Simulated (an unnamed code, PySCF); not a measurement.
# Timings for C5H7NO3: r²SCAN, CCSD(T) and more

C5H7NO3 (SMILES O=COC1CCNC1=O) has 16 atoms, and is taken here as neutral and with spin multiplicity 1. A run at the CCSD(T)/def2-SVP level (161 basis functions) needed 93 s in the unnamed code, on 4 threads of an Arm Neoverse V1.

Neighbour distances include: C–O 1.20 to 1.42 Å, C–N 1.37 to 1.45 Å, C–C 1.52 to 1.54 Å, N–H 1.01 Å. Single points, computed with the unnamed code. Each one ran with 4 threads of an Arm Neoverse V1.

| Method | Basis | Energy (hartree) | Correlation energy (hartree) | Wall time | Notes |
| --- | --- | --- | --- | --- | --- |
| MP2 | def2-TZVPP (377 functions) | −474.36170 | −1.69840 | 20 s | 9 frozen orbitals |
| CCSD(T) | def2-SVP (161 functions) | −473.57935 | −1.46530 | 93 s | 9 frozen orbitals |

No ratio is drawn from the two times, since the runs differ in settings.

Another geometry was used too. Neighbour distances include: C–O 1.19 to 1.40 Å, C–N 1.32 to 1.42 Å, C–C 1.52 to 1.55 Å, N–H 1.01 Å. The geometry need not be a minimum. NMR calculation, run with PySCF 2.14.0 (with in-house routines). Settings: pcSseg-1 (188 functions); density fitting; PBE0. Result: mean C shielding 94.8 ppm, mean H shielding 27.46 ppm, HOMO–LUMO gap 7.49 eV.

Another geometry was used too. Neighbour distances include: C–O 1.19 to 1.42 Å, C–N 1.35 to 1.44 Å, C–C 1.53 to 1.54 Å, N–H 1.01 Å. Single point, computed with the unnamed code. Settings: def2-SVP (161 functions); no search from other starts. r²SCAN-D4 took 2.8 s on 4 threads of an Arm Neoverse V1. Result: energy −474.58496 hartree.

The CCSD(T)/def2-SVP run was launched with `dft run input.yaml --threads 4 --pin off --max-ram 7830MiB --events-out events.jsonl --progress --plain --runs-dir runs`.

Times are wall-clock times, each measured once on a shared host, where other jobs can slow it. The times of the unnamed code are those of a development build of December 2026. Unless noted, its times include a search for a lower state from other starts. Results belong to these settings; their convergence is not shown here.
